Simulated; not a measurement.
# How long does PBE0 take for GaAl6?

GaAl6 has 7 atoms, and is taken here with a charge of −1 and with spin multiplicity 1. A run at the PBE0-D4/def2-TZVPD level (312 basis functions) took 22 s, on 4 threads of an Arm Neoverse V1. Every run below took under a minute.

Neighbour distances: Ga–Al 2.53 to 2.86 Å, Al–Al 2.58 to 2.92 Å. Single points, computed with an electronic-structure code. Settings: def2-TZVPD (312 functions); no search from other starts. Hardware for each run: 4 threads of an Arm Neoverse V1.

| Method | Energy (hartree) | HOMO–LUMO gap (eV) | Wall time | Notes |
| --- | --- | --- | --- | --- |
| PBE-D4 | −3378.53627 | 0.21 | 11 s | started from an earlier run |
| HF | −3374.74458 | 4.40 | 20 s | started from an earlier run |
| PBE0-D4 | −3378.67637 | 1.24 | 22 s |  |

No ratio to PBE-D4 is drawn for PBE0-D4, since the runs differ in settings.

The PBE0-D4 run was launched with `dft run in.yaml --threads 4 --pin off --events-out ev --progress --plain --max-ram 4787MiB`.

Each time is the wall time of a single run on a host shared with other jobs, which makes it rough. The times of the program are those of a development build of December 2026. The results hold for the settings shown, and need not be converged.
